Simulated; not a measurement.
# CH4B2S at 6 levels of theory: results, times and hardware

CH4B2S has 8 atoms, and is taken here as neutral and with spin multiplicity 1. A run at the CCSD(T)/def2-TZVPP level (191 basis functions) finished in 46 s, on 2 threads of an Arm Neoverse V1. Every run below took under a minute.

Neighbour distances include: C–S 1.62 Å, B–S 2.35 Å, B–C 1.52 Å, B–B 1.66 Å. Single points, computed with an electronic-structure code. Settings: def2-TZVPP (191 functions). Hardware for each run: 2 threads of an Arm Neoverse V1.
- PBE-D4: 2.6 s; energy −488.05651 hartree
- r²SCAN-D4: 4.2 s; energy −488.27586 hartree
- B3LYP-D4: 2.4 s; energy −488.40474 hartree
- PBE0-D4: 2.7 s; energy −488.10208 hartree, HOMO–LUMO gap 4.42 eV
- ωB97M-V: 8.0 s; energy −488.28852 hartree
- CCSD(T) (8 frozen orbitals): 46 s; energy −487.65787 hartree, correlation energy −0.60124 hartree

On like hardware and at like settings, r²SCAN-D4 took about 1.6 times as long as PBE-D4, ωB97M-V about 3.1 times and CCSD(T) about 18 times.

The CCSD(T) run was launched with `dft run in.yaml --threads 2 --pin off --events-out ev --progress --plain --max-ram 4352MiB`.

Each time is the wall time of a single run on a host shared with other jobs, which makes it rough. The program was a development build of December 2026, and later builds may differ in speed. Unless noted, its times include a search for a lower state from other starts. The results hold for the settings shown, and need not be converged.
